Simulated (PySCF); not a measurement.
# Timings for C8H11O3S: B97-2 and PBE0

C8H11O3S (SMILES C=CC1C(C2CC2)C1S(=O)(=O)[O-]) has 23 atoms, and is taken here with a charge of −1 and with spin multiplicity 1. An NMR calculation at the PBE0/pcSseg-1 level (266 basis functions) needed 52 s in PySCF, on 2 threads of an AMD EPYC 7B13 (Zen 3). Every run below took under a minute.

Neighbour distances: S–O 1.47 to 1.49 Å, C–S 1.81 Å, C–C 1.34 to 1.52 Å, C–H 1.09 to 1.10 Å. NMR calculations, run with PySCF 2.14.0 (with in-house routines). Settings: pcSseg-1 (266 functions); density fitting. Hardware for each run: 2 threads of an AMD EPYC 7B13 (Zen 3).
- B97-2: 35 s; mean C shielding 134.0 ppm, mean H shielding 29.49 ppm, HOMO–LUMO gap 5.30 eV
- PBE0 (also field gradients and fields on a grid): 52 s; mean C shielding 133.7 ppm, mean H shielding 29.37 ppm, HOMO–LUMO gap 5.64 eV

No cost ratio is given, since the runs differ in settings.

Times are wall-clock times, each measured once on a shared host, where other jobs can slow it. The results hold for the settings shown, and need not be converged.
